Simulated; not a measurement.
# Li2HgSnTe4: results and run times by method

The system is a crystal of composition Li2HgSnTe4. A run at the r²SCAN level (8 atoms, 6×6×6 k mesh) took 62 s, on 2 threads of an Arm Neoverse V2.

Cell: 8 atoms, space group I-4, edges of 7.834 Å, angles of 131.1°, 131.1° and 71.6°, 33.38 Å³ per atom. Single points with forces, stress and bands on a path, computed with an electronic-structure code. Settings: a 6×6×6 k mesh; no spin polarisation. Each one ran with 2 threads of an Arm Neoverse V2.

| Method | Basis | Gap (eV) | Pressure (GPa) | Largest force (eV/Å) | Wall time |
| --- | --- | --- | --- | --- | --- |
| PBE | PAW, 420 eV | 1.03 | 0.9 | 0.190 | 32 s |
| r²SCAN | PAW, 500 eV | 1.34 | 0.0 | 0.004 | 62 s |

No cost ratio is given, since the runs differ in settings.

Starting cell: 8 atoms, space group I-4, edges of 7.763 Å, angles of 131.3°, 131.3° and 71.3°, 32.29 Å³ per atom. Relaxation of cell and atoms, run with an electronic-structure code. Settings: plane waves to 500 eV with PAW; a 6×6×6 k mesh; no spin polarisation. r²SCAN+rVV10 took 2.3 min on 4 threads of an Arm Neoverse V1. Result: relaxed volume 32.58 Å³/atom, gap 1.30 eV.

The r²SCAN run was launched with `dft run input.yaml --threads 2 --pin off --max-ram 3686MiB --backend cpu --events-out ev --progress --plain --runs-dir out`.

Each time is the wall time of a single run on a shared host, where other jobs can slow it. The program was a development build of December 2026, and later builds may differ in speed. Gaps are read on the k mesh, which can miss the band edges. The results hold for the settings shown, and need not be converged.
